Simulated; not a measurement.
# Timings for C3H12AlGaO3: PBE, CCSD(T) and more

C3H12AlGaO3 has 20 atoms, and is taken here as neutral and with spin multiplicity 1. A run at the CCSD(T)/def2-TZVPP level took 20 s, on one NVIDIA H100 GPU and 4 threads of an AMD EPYC 7R13 (Zen 3). Every run below took under a minute.

Neighbour distances include: Ga–Al 2.75 Å, Ga–O 2.00 Å, Ga–C 1.96 to 2.20 Å, Al–O 1.71 to 1.82 Å. Single points, computed with an electronic-structure code. Settings: def2-TZVPP. Hardware for each run: one NVIDIA H100 GPU and 4 threads of an AMD EPYC 7R13 (Zen 3).

| Method | Energy (hartree) | Dipole (D) | Wall time | Notes |
| --- | --- | --- | --- | --- |
| LDA | −2508.03010 | 1.50 | 4.1 s | also forces |
| PBE-D4 | −2514.04485 | 1.51 | 4.7 s | also forces |
| B97M-V | −2514.38409 | 1.53 | 4.6 s | also forces |
| r²SCAN-D4 | −2514.66822 | 1.54 | 3.9 s | also forces |
| B3LYP-D4 | −2514.98932 | 1.58 | 5.5 s | also forces |
| PBE0-D4 | −2514.13219 | 1.57 | 4.9 s | also forces |
| ωB97M-V | −2514.61892 | 1.56 | 7.7 s | also forces |
| B2PLYP | −2514.08497 | – | 6.9 s |  |
| MP2 | −2512.15708 | – | 6.6 s |  |
| CCSD(T) | −2512.26547 | – | 20 s |  |

No ratio to PBE-D4 is drawn for the higher levels, because of different settings or a GPU on a shared host.

Each time is the wall time of a single run on a host shared with other jobs, which makes it rough. Other jobs may have used the GPU too. The program was a development build of December 2026, and later builds may differ in speed. Unless noted, its times include a search for a lower state from other starts. The results hold for the settings shown, and need not be converged.
